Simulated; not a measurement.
# Timings for C4H6F2: BLYP, CCSD(T) and more

C4H6F2 (SMILES CC(F)=CCF) has 12 atoms, and is taken here as neutral and with spin multiplicity 1. A run at the CCSD(T)/def2-TZVPP level (270 basis functions) took 5.3 min, on 4 threads of an Arm Neoverse V1. Every run below took under ten minutes.

Neighbour distances: C–F 1.35 to 1.39 Å, C–C 1.33 to 1.48 Å, C–H 1.08 to 1.09 Å. Single points, computed with an electronic-structure code. Each run used 4 threads of an Arm Neoverse V1.

| Method | Basis | Energy (hartree) | Correlation energy (hartree) | HOMO–LUMO gap (eV) | Dipole (D) | Wall time | Notes |
| --- | --- | --- | --- | --- | --- | --- | --- |
| BLYP-D4 | def2-TZVPP (270 functions) | −355.77196 | – | 5.31 | – | 2.1 s |  |
| revPBE-D4 | def2-TZVPP (270 functions) | −355.75738 | – | 5.34 | – | 2.1 s |  |
| B97M-V | def2-TZVPP (270 functions) | −355.77893 | – | 5.89 | – | 10 s |  |
| r²SCAN-D4 | def2-TZVPP (270 functions) | −355.66994 | – | 5.78 | 2.49 | 4.8 s | also forces |
| HSE06-D4 | def2-TZVPP (270 functions) | −355.45337 | – | 6.79 | – | 3.2 s |  |
| PBE0-D4 | def2-TZVPP (270 functions) | −355.47109 | – | 7.57 | – | 3.0 s |  |
| ωB97X-V | def2-TZVPP (270 functions) | −355.73435 | – | 12.17 | – | 8.0 s |  |
| B2PLYP | def2-TZVPP (270 functions) | −355.59540 | – | – | – | 6.0 s | 6 frozen orbitals |
| MP2 | def2-QZVPP (522 functions) | −355.22771 | −1.24647 | – | – | 29 s | 6 frozen orbitals |
| RPA@PBE | def2-TZVPP (270 functions) | −355.72708 | −1.82805 | – | – | 6.0 s | 6 frozen orbitals |
| CCSD(T) | def2-TZVPP (270 functions) | −355.20083 | −1.23526 | – | – | 5.3 min | 6 frozen orbitals |

On like hardware and at like settings, B2PLYP/def2-TZVPP took about 2.8 times as long as BLYP-D4/def2-TZVPP, RPA@PBE/def2-TZVPP about 2.8 times and CCSD(T)/def2-TZVPP about 150 times. No ratio to BLYP-D4/def2-TZVPP is drawn for r²SCAN-D4/def2-TZVPP or MP2/def2-QZVPP, since the runs differ in settings.

The CCSD(T)/def2-TZVPP run was launched with `dft run in.yaml --threads 4 --pin off --events-out ev --progress --plain --max-ram 10444MiB`.

Each time is the wall time of a single run on a shared host, where other jobs can slow it. The times of the program are those of a development build of December 2026. Unless noted, its times include a search for a lower state from other starts. The results hold for the settings shown, and need not be converged.
